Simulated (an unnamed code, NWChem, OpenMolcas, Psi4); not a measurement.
# CH5BO2: results and run times by method

CH5BO2 (SMILES COBO) has 9 atoms, and is taken here as neutral and with spin multiplicity 1. A run at the CCSD(T)/cc-pVDZ level (81 basis functions) finished in 17 s in the unnamed code, on 1 thread of an Arm Neoverse V2.

Neighbour distances include: C–O 1.41 Å, B–O 1.36 Å, O–H 0.96 Å, C–H 1.09 Å. Single points, computed with the unnamed code. Settings: cc-pVDZ (81 functions). Each one ran with 1 thread of an Arm Neoverse V2.

| Method | Energy (hartree) | Correlation energy (hartree) | HOMO–LUMO gap (eV) | Wall time | Notes |
| --- | --- | --- | --- | --- | --- |
| BLYP | −216.43635 | – | 7.15 | 5.1 s |  |
| PBE | −216.24326 | – | 7.16 | 5.4 s |  |
| r²SCAN | −216.39033 | – | 7.95 | 8.7 s |  |
| HF | −215.29575 | – | 17.49 | 1.9 s |  |
| B3LYP | −216.51417 | – | 9.26 | 4.8 s |  |
| PBE0 | −216.26221 | – | 9.80 | 4.8 s |  |
| ωB97M-V | −216.42239 | – | 14.27 | 41 s |  |
| PBE-QIDH | −216.18250 | – | – | 7.2 s | 4 frozen orbitals |
| MP2 | −215.89494 | −0.59918 | – | 2.1 s | 4 frozen orbitals |
| RPA@PBE | −216.20714 | −0.94704 | – | 9.0 s | 4 frozen orbitals |
| CCSD(T) | −215.94478 | −0.64903 | – | 17 s | 4 frozen orbitals |

With matching settings and hardware, PBE-QIDH took about 1.3 times as long as PBE, MP2 about 0.39 times and RPA@PBE about 1.7 times. A ratio under one can come from fewer iterations or a quieter host. No ratio to PBE is drawn for CCSD(T), since the runs differ in settings. MP2 gives 92 % of the correlation energy of CCSD(T).

The geometry is the same as above. Single points, run with Psi4 1.11. Settings: cc-pVDZ (81 functions).

| Method | Energy (hartree) | Correlation energy (hartree) | HOMO–LUMO gap (eV) | Dipole (D) | Hardware | Notes |
| --- | --- | --- | --- | --- | --- | --- |
| PBE | −216.24326 | – | 7.16 | 1.71 | 1 thread, Intel Xeon Platinum 8259CL (Cascade Lake) | also forces |
| r²SCAN | −216.39034 | – | 7.95 | 1.76 | 1 thread, Intel Xeon Platinum 8259CL (Cascade Lake) | also forces |
| HF | −215.29575 | – | 17.49 | 1.88 | 1 thread, AMD EPYC 9R45 (Zen 5) |  |
| BHLYP | −216.39853 | – | 12.38 | 1.80 | 1 thread, Intel Xeon Platinum 8259CL (Cascade Lake) | also forces |
| DSD-PBEP86 | −216.08224 | – | – | – | 1 thread, AMD EPYC 7R43 (Zen 3) | 4 frozen orbitals; density fitting for correlation |
| MP2 | −215.89494 | −0.59918 | – | – | 1 thread, AMD EPYC 9R45 (Zen 5) | 4 frozen orbitals |
| MP3 | −215.91862 | −0.62286 | – | – | 1 thread, AMD EPYC 7R43 (Zen 3) | 4 frozen orbitals |
| CCSD(T) | −215.94478 | −0.64903 | – | – | 1 thread, Intel Xeon Platinum 8259CL (Cascade Lake) | 4 frozen orbitals |

MP2 gives 92 % of the correlation energy of CCSD(T).

The geometry is the same as above. Single points, run with OpenMolcas 26.06. Settings: cc-pVDZ (81 functions). Each one ran with 1 thread of an AMD EPYC 7R43 (Zen 3).

| Method | Energy (hartree) | Correlation energy (hartree) | HOMO–LUMO gap (eV) | Dipole (D) | Notes |
| --- | --- | --- | --- | --- | --- |
| PBE | −216.24326 | – | 7.16 | 1.71 | also forces |
| r²SCAN | −216.39033 | – | 7.95 | 1.76 | also forces |
| HF | −215.29575 | – | 17.49 | 1.88 | also forces |
| PBE0 | −216.26221 | – | 9.81 | 1.76 | also forces |
| B2PLYP | −216.30121 | – | – | – | 4 frozen orbitals |
| MP2 | −215.89494 | −0.59918 | – | – | 4 frozen orbitals |
| CCSD(T) | −215.94478 | −0.64903 | – | – | 4 frozen orbitals |

MP2 gives 92 % of the correlation energy of CCSD(T).

The geometry is the same as above. Single points, run with NWChem 7.3.0. Settings: cc-pVDZ (81 functions). Each one ran with 1 thread of an Intel Xeon Platinum 8259CL (Cascade Lake).

| Method | Energy (hartree) | Correlation energy (hartree) | HOMO–LUMO gap (eV) | Dipole (D) | Notes |
| --- | --- | --- | --- | --- | --- |
| PBE | −216.24326 | – | 7.16 | 1.71 | also forces |
| HF | −215.29575 | – | – | – | also forces |
| B3LYP | −216.51417 | – | 9.26 | 1.75 | also forces |
| MP2 | −215.89494 | −0.59918 | – | – | 4 frozen orbitals; also forces |
| CCSD(T) | −215.94478 | −0.64903 | – | – | 4 frozen orbitals |

On like hardware and at like settings, B3LYP took about as long as PBE. No ratio to PBE is drawn for MP2 or CCSD(T), since the runs differ in settings. MP2 gives 92 % of the correlation energy of CCSD(T).

The CCSD(T) (unnamed code) run was launched with `dft run in.yaml --threads 1 --pin off --max-ram 3480MiB --events-out events.jsonl --progress --plain --runs-dir runs`.

Each time is the wall time of a single run on a host shared with other jobs, which makes it rough. The unnamed code was a development build of December 2026, and later builds may differ in speed. Unless noted, its times include a search for a lower state from other starts. Results belong to these settings; their convergence is not shown here.
